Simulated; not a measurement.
# AlBHF: results and run times by method

AlBHF has 4 atoms, and is taken here with a charge of +1 and with spin multiplicity 4, which need not be its ground state. A run at the CCSDT(Q)/cc-pVDZ level (51 basis functions) took 62 s, on 1 thread of an Arm Neoverse V1.

Neighbour distances: Al–B 2.11 Å, B–F 1.33 Å, B–H 1.20 Å. Single points, run with an electronic-structure code. Settings: cc-pVDZ (51 functions); unrestricted. Each run used 1 thread of an Arm Neoverse V1.

| Method | Energy (hartree) | Correlation energy (hartree) | Wall time | Notes |
| --- | --- | --- | --- | --- |
| PBE | −367.02473 | – | 2.6 s |  |
| r²SCAN | −367.21546 | – | 6.5 s | also forces |
| HF | −366.24706 | – | 1.1 s |  |
| B3LYP | −367.31079 | – | 2.0 s |  |
| HSE06 | −367.03621 | – | 2.2 s |  |
| PBE0 | −367.04755 | – | 2.4 s | also forces |
| PBE-QIDH | −366.90533 | – | 4.1 s | 7 frozen orbitals |
| RPA@PBE | −366.69281 | −0.48591 | 3.9 s | 7 frozen orbitals |
| CCSD(T) | −367.03808 | −0.30936 | 10 s | no frozen orbitals; scalar-relativistic |
| CCSDT(Q) | −366.54986 | −0.30280 | 62 s | 7 frozen orbitals |

No ratio to PBE is drawn for the higher levels, because of different settings or searches for a lower state.

The CCSDT(Q) run was launched with `dft run in.yaml --threads 1 --pin off --events-out ev --progress --plain --max-ram 2393MiB`.

Each time is the wall time of a single run on a shared host, where other jobs can slow it. The times of the program are those of a development build of December 2026. Unless noted, its times include a search for a lower state from other starts. Results belong to these settings; their convergence is not shown here.
